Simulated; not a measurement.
# What BLYP and CCSD(T) cost for CH3FSiTe

CH3FSiTe (SMILES FC1[SiH2][Te]1) has 7 atoms, and is taken here as neutral and with spin multiplicity 1. A run at the CCSD(T)/def2-TZVPP level (196 basis functions) needed 2.4 min, on 2 threads of an Arm Neoverse V1.

Neighbour distances include: Si–Te 2.43 Å, C–Te 2.23 Å, Si–C 1.86 Å, C–F 1.36 Å. Single points, computed with an electronic-structure code. Settings: core potential. Each one ran with 2 threads of an Arm Neoverse V1.

| Method | Basis | Energy (hartree) | Correlation energy (hartree) | HOMO–LUMO gap (eV) | Dipole (D) | Wall time | Notes |
| --- | --- | --- | --- | --- | --- | --- | --- |
| BLYP-D4 | def2-TZVPP (196 functions) | −697.25145 | – | 3.29 | – | 2.8 s |  |
| revPBE-D4 | def2-TZVPP (196 functions) | −697.27819 | – | 3.39 | – | 2.8 s |  |
| B97M-V | def2-TZVPP (196 functions) | −697.19509 | – | 3.74 | – | 12 s |  |
| r²SCAN-D4 | def2-TZVPP (196 functions) | −697.33413 | – | 3.76 | 1.60 | 6.0 s | also forces |
| CAM-B3LYP-D4 | def2-TZVPP (196 functions) | −697.27433 | – | 7.35 | – | 4.6 s |  |
| HSE06-D4 | def2-TZVPP (196 functions) | −697.05519 | – | 4.40 | – | 4.2 s |  |
| PBE0-D4 | def2-TZVPP (196 functions) | −697.06977 | – | 5.16 | – | 3.9 s |  |
| B2PLYP | def2-TZVPP (196 functions) | −696.92962 | – | – | – | 7.5 s | 11 frozen orbitals |
| MP2 | def2-QZVPP (356 functions) | −696.24403 | −1.20406 | – | – | 23 s | 11 frozen orbitals |
| RPA@PBE | def2-TZVPP (196 functions) | −696.41999 | −1.45274 | – | – | 7.0 s | 11 frozen orbitals |
| CCSD(T) | def2-TZVPP (196 functions) | −696.05136 | −1.02803 | – | – | 2.4 min | 11 frozen orbitals |

With matching settings and hardware, B2PLYP/def2-TZVPP took about 2.7 times as long as BLYP-D4/def2-TZVPP, RPA@PBE/def2-TZVPP about 2.5 times and CCSD(T)/def2-TZVPP about 53 times. No ratio to BLYP-D4/def2-TZVPP is drawn for r²SCAN-D4/def2-TZVPP or MP2/def2-QZVPP, since the runs differ in settings.

The CCSD(T)/def2-TZVPP run was launched with `dft run in.yaml --threads 2 --pin off --events-out ev --progress --plain --max-ram 4352MiB`.

Times are wall-clock times, each measured once on a shared host, where other jobs can slow it. The program was a development build of December 2026, and later builds may differ in speed. Unless noted, its times include a search for a lower state from other starts. Results belong to these settings; their convergence is not shown here.
